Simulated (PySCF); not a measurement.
C6H11NOSi at 2 levels of theory: results, times and hardware

C6H11NOSi has 20 atoms, and is taken here as neutral and with spin multiplicity 1. An NMR calculation at the ωB97X/def2-SVP level (185 basis functions) needed 35 s in PySCF, on 1 thread of an Arm Neoverse V2.

Neighbour distances include: Si–N 2.08 Å, Si–C 1.87 Å, C–O 1.33 to 1.36 Å, C–N 1.34 to 1.37 Å. NMR calculation, run with PySCF 2.14.0 (with in-house routines). Settings: def2-SVP (185 functions); density fitting. ωB97X took 35 s on 1 thread of an Arm Neoverse V2. Result: mean C shielding 110.2 ppm, mean H shielding 28.85 ppm, HOMO–LUMO gap 10.93 eV.

The geometry is the same as above. Single point, computed with PySCF 2.14.0 (with in-house routines). Settings: cc-pVDZ (185 functions); density fitting. LC-ωPBE took 34 s on 1 thread of an Arm Neoverse V2. Result: energy −654.35126 hartree, HOMO–LUMO gap 11.36 eV, dipole 3.62 D.

Times are wall-clock times, each measured once on a host shared with other jobs, which makes it rough. Results belong to these settings; their convergence is not shown here.
